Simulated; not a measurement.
# How long does CCSD(T) take for C2HGeN?

C2HGeN (SMILES [N]=[C+][CH]=[Ge]) has 5 atoms, and is taken here with a charge of +1 and with spin multiplicity 2. A run at the CCSD(T)/def2-SVP level (79 basis functions) needed 21 s, on 2 threads of an Arm Neoverse V1.

Neighbour distances: Ge–C 1.94 Å, C–N 1.17 Å, C–C 1.38 Å, C–H 1.09 Å. Single points, computed with an electronic-structure code. Settings: unrestricted. Hardware for each run: 2 threads of an Arm Neoverse V1.
- MP2 (def2-TZVPP, 155 functions; 12 frozen orbitals): 43 s; energy −2206.47374 hartree, correlation energy −0.63393 hartree
- CCSD(T) (def2-SVP, 79 functions; 12 frozen orbitals): 21 s; energy −2206.02505 hartree, correlation energy −0.60242 hartree

No ratio is drawn from the two times, since the runs differ in settings. ⟨S²⟩ of the unrestricted determinant reaches 0.98, against 0.75 for a pure spin state.

Another geometry was used too. Neighbour distances: Ge–C 1.83 Å, C–N 1.17 Å, C–C 1.41 Å, C–H 1.09 Å. Single point, run with an electronic-structure code. Settings: def2-TZVPD (174 functions); unrestricted. PBE0 took 25 s on 1 thread of an Arm Neoverse V1. Result: energy −2207.79349 hartree.

Another geometry was used too. Neighbour distances: Ge–C 1.95 Å, C–N 1.16 Å, C–C 1.38 Å, C–H 1.10 Å. Single point, run with an electronic-structure code. Settings: def2-SVP (79 functions); unrestricted; no search from other starts. r²SCAN-D4 took 3.3 s on 2 threads of an Arm Neoverse V1. Result: energy −2207.72078 hartree.

The CCSD(T)/def2-SVP run was launched with `dft run input.yaml --threads 2 --pin off --max-ram 4350MiB --events-out events.jsonl --progress --plain --runs-dir runs`.

Each time is the wall time of a single run on a shared host, where other jobs can slow it. The program was a development build of December 2026, and later builds may differ in speed. Unless noted, its times include a search for a lower state from other starts. Results belong to these settings; their convergence is not shown here.
